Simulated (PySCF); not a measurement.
# Timings for C6H5Br: PBE0 and B3LYP

C6H5Br (SMILES C#CC=C=CCBr) has 12 atoms, and is taken here as neutral and with spin multiplicity 1. A TDDFT calculation at the B3LYP/def2-SVPD level (201 basis functions) took 56 s in PySCF, on 1 thread of an Arm Neoverse N1. Every run below took under a minute.

Neighbour distances: C–Br 2.04 Å, C–C 1.19 to 1.60 Å, C–H 1.07 to 1.33 Å. TDDFT calculation with polarisability and fields on a grid, computed with PySCF 2.14.0 (with in-house routines). Settings: def2-SVPD (201 functions); density fitting. B3LYP (5 singlets and 2 triplets) took 56 s on 1 thread of an Arm Neoverse N1. Result: lowest singlet excitation 4.58 eV, HOMO–LUMO gap 5.40 eV.

The geometry is the same as above. NMR calculation with field gradients and fields on a grid, run with PySCF 2.14.0 (with in-house routines). Settings: pcSseg-1 (168 functions); density fitting. PBE0 took 42 s on 1 thread of an Arm Neoverse N1. Result: mean C shielding 78.2 ppm, mean H shielding 25.40 ppm, HOMO–LUMO gap 5.95 eV.

Each time is the wall time of a single run on a host shared with other jobs, which makes it rough. Results belong to these settings; their convergence is not shown here.
